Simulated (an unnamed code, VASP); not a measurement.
# In3GaAsP3: PBEsol and HSE06

The system is a periodic cell of composition In3GaAsP3. A run at the HSE06+SOC level (64 atoms, 1×1×1 k mesh) took 15 min in the unnamed code, on one NVIDIA H100 GPU and 4 threads of an AMD EPYC 7R13 (Zen 3).

Cell: 64 atoms, space group P1, edges of 11.637 Å, angles of 90°, 24.62 Å³ per atom. Single point with forces, populations and analysis of states, run with the unnamed code. Settings: plane waves to 420 eV with fully relativistic PAW; a 1×1×1 k mesh; noncollinear spin. HSE06+SOC took 15 min on one NVIDIA H100 GPU and 4 threads of an AMD EPYC 7R13 (Zen 3). Result: gap 1.34 eV, largest force 0.126 eV/Å.

The cell is the same as above. Single point with forces, stress and fields on a grid, run with VASP 6.6.1. Settings: plane waves to 520 eV with PAW (As, Ga_d, In_d, P); a 1×1×1 shifted k mesh; no spin polarisation; symmetry off; PBEsol on one NVIDIA H100 GPU and 1 MPI rank on an AMD EPYC 7R13 (Zen 3). Result: gap 1.41 eV, pressure 0.0 GPa, largest force 0.090 eV/Å.

The HSE06+SOC run was launched with `dft run in.yaml --threads 4 --pin off --max-ram 42750MiB --runs-dir r --events-out ev --progress --plain --backend cuda --devices 0, --max-vram 37GiB`.

Each time is the wall time of a single run on a host shared with other jobs, which makes it rough. Other jobs may have used the GPU too. The unnamed code was a development build of December 2026, and later builds may differ in speed. With spin, its times can include a search for a lower state. Gaps are read on the k mesh, which can miss the band edges. The results hold for the settings shown, and need not be converged.
